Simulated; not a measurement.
# Timings for C2H6FSi: HF and r²SCAN

C2H6FSi (SMILES [CH2+]C[SiH2]F) has 10 atoms, and is taken here with a charge of +1 and with spin multiplicity 1. A run at the r²SCAN-D4/def2-SVP level (90 basis functions) took 2.8 s, on 1 thread of an Arm Neoverse V2. Every run below took under ten seconds.

Neighbour distances include: Si–F 1.58 Å, Si–C 2.30 Å, C–C 1.35 Å, Si–H 1.44 to 1.45 Å. Single points, run with an electronic-structure code. Each run used 1 thread of an Arm Neoverse V2.
- r²SCAN-D4 (def2-SVP, 90 functions; no search from other starts): 2.8 s; energy −468.52568 hartree
- HF (STO-3G, 30 functions): 0.18 s; energy −461.70201 hartree

No cost ratio is given, since the runs differ in settings.

The r²SCAN-D4/def2-SVP run was launched with `dft run input.yaml --threads 1 --pin off --max-ram 2610MiB --events-out events.jsonl --progress --plain --runs-dir runs`.

Times are wall-clock times, each measured once on a shared host, where other jobs can slow it. The program was a development build of December 2026, and later builds may differ in speed. Unless noted, its times include a search for a lower state from other starts. The results hold for the settings shown, and need not be converged.
